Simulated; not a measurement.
# CH6AlFOSi: results and run times by method

CH6AlFOSi (SMILES [CH3][Al]([OH])[SiH2]F) has 11 atoms, and is taken here as neutral and with spin multiplicity 1. A run at the CCSD(T)/def2-TZVPP level (261 basis functions) needed 2.6 min, on 4 threads of an Arm Neoverse V1. Every run below took under five minutes.

Neighbour distances include: Al–Si 2.47 Å, Si–F 1.62 Å, Al–O 1.70 Å, Al–C 1.94 Å. Single points, run with an electronic-structure code.

| Method | Basis | Energy (hartree) | Correlation energy (hartree) | HOMO–LUMO gap (eV) | Dipole (D) | Wall time | Hardware | Notes |
| --- | --- | --- | --- | --- | --- | --- | --- | --- |
| PBE-D4 | def2-TZVPP (261 functions) | −748.42345 | – | 4.24 | 1.13 | 2.5 s | 4 threads, Arm Neoverse V1 | also forces |
| r²SCAN-D4 | def2-TZVPP (261 functions) | −748.78661 | – | 4.72 | 1.14 | 4.8 s | 4 threads, Arm Neoverse V1 | also forces |
| HF | def2-SVP (108 functions) | −746.28861 | – | 11.91 | 1.39 | 3.6 s | 1 thread, AMD EPYC 9R45 (Zen 5) | also forces |
| B3LYP-D4 | def2-TZVPP (261 functions) | −749.00530 | – | 5.79 | 1.20 | 4.6 s | 4 threads, Arm Neoverse V1 | also forces |
| PBE0-D4 | def2-TZVPP (261 functions) | −748.48246 | – | 6.16 | – | 3.1 s | 4 threads, Arm Neoverse V1 |  |
| ωB97X-V | def2-TZVPP (261 functions) | −748.78414 | – | 10.35 | – | 8.0 s | 4 threads, Arm Neoverse V1 |  |
| B2PLYP | def2-TZVPP (261 functions) | −748.56646 | – | – | – | 5.5 s | 4 threads, Arm Neoverse V1 | 13 frozen orbitals |
| MP2 | def2-QZVPP (491 functions) | −747.72155 | −0.93876 | – | – | 22 s | 4 threads, Arm Neoverse V1 | 13 frozen orbitals |
| CCSD(T) | def2-TZVPP (261 functions) | −747.69388 | −0.93807 | – | – | 2.6 min | 4 threads, Arm Neoverse V1 | 13 frozen orbitals |

On like hardware and at like settings, r²SCAN-D4/def2-TZVPP took about 2.0 times as long as PBE-D4/def2-TZVPP, and B3LYP-D4/def2-TZVPP about 1.9 times. No ratio to PBE-D4/def2-TZVPP is drawn for the other higher levels, since the runs differ in settings.

The CCSD(T)/def2-TZVPP run was launched with `dft run in.yaml --threads 4 --pin off --events-out ev --progress --plain --max-ram 10444MiB`.

Each time is the wall time of a single run on a shared host, where other jobs can slow it. The times of the program are those of a development build of December 2026. Unless noted, its times include a search for a lower state from other starts. The results hold for the settings shown, and need not be converged.
